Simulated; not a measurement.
# Cd10H30Se10 at 4 levels of theory: results, times and hardware

Cd10H30Se10 has 50 atoms, and is taken here as neutral and with spin multiplicity 1. A run at the MP2/def2-TZVP level (1060 basis functions) took 19 s, on one NVIDIA H100 GPU and 11 threads of an AMD EPYC 7R13 (Zen 3), building on an earlier run.

Neighbour distances include: Cd–Cd 3.21 to 3.25 Å, Cd–Se 2.65 to 3.20 Å, Cd–H 1.67 to 2.00 Å, Se–H 1.47 to 1.86 Å. No bond of normal length joins Cd10H24Se10, H2, H2 and H2, which come within 2.83 Å. Single points, computed with an electronic-structure code. Settings: no search from other starts; core potential; started from an earlier run. Hardware for each run: one NVIDIA H100 GPU and 11 threads of an AMD EPYC 7R13 (Zen 3).

| Method | Basis | Energy (hartree) | Correlation energy (hartree) | HOMO–LUMO gap (eV) | Dipole (D) | Wall time | Notes |
| --- | --- | --- | --- | --- | --- | --- | --- |
| PBE-D4 | def2-SVP (780 functions) | −25704.49804 | – | 3.26 | – | 3.7 s | density fitting |
| r²SCAN-D4 | def2-TZVP (1060 functions) | −25711.92582 | – | 3.74 | 1.40 | 8.0 s | density fitting; also forces |
| PBE0-D4 | def2-SVP (780 functions) | −25705.21721 | – | 5.00 | – | 6.0 s | density fitting |
| MP2 | def2-TZVP (1060 functions) | −25692.75605 | −8.20233 | – | – | 19 s | 90 frozen orbitals |

No ratio to PBE-D4/def2-SVP is drawn for r²SCAN-D4/def2-TZVP, PBE0-D4/def2-SVP or MP2/def2-TZVP, because of different settings or a start from an earlier run.

The MP2/def2-TZVP run was launched with `dft run in.yaml --threads 11 --pin off --events-out ev --progress --plain --max-ram 110592MiB --backend cuda --devices 0, --max-vram 75GiB`.

Each time is the wall time of a single run on a shared host, where other jobs can slow it. The times of the program are those of a development build of December 2026. Results belong to these settings; their convergence is not shown here.
